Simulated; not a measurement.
# InSiH4Se: results and run times by method

InSiH4Se (SMILES [H].[In].[SiH2][SeH]) has 7 atoms, and is taken here as neutral and with spin multiplicity 2. A run at the r²SCAN-D4/def2-SVP level (96 basis functions) needed 6.3 s, on 2 threads of an AMD EPYC 7R43 (Zen 3).

Neighbour distances: Si–Se 2.28 Å, Se–H 1.47 Å, Si–H 1.47 Å. No bond of normal length joins In, SiH3Se and H, which come within 1.65 Å. Single points, run with an electronic-structure code. Settings: unrestricted. Each one ran with 2 threads of an AMD EPYC 7R43 (Zen 3).

| Method | Basis | Energy (hartree) | Wall time | Notes |
| --- | --- | --- | --- | --- |
| r²SCAN-D4 | def2-SVP (96 functions) | −2883.18913 | 6.3 s | no search from other starts; core potential |
| HF | STO-3G (58 functions) | −8344.21696 | 4.8 s |  |

No cost ratio is given, since the runs differ in settings. ⟨S²⟩ of the unrestricted determinant reaches 0.92, against 0.75 for a pure spin state.

The r²SCAN-D4/def2-SVP run was launched with `dft run input.yaml --threads 2 --pin off --max-ram 4350MiB --events-out events.jsonl --progress --plain --runs-dir runs`.

Times are wall-clock times, each measured once on a host shared with other jobs, which makes it rough. The times of the program are those of a development build of December 2026. Unless noted, its times include a search for a lower state from other starts. Results belong to these settings; their convergence is not shown here.
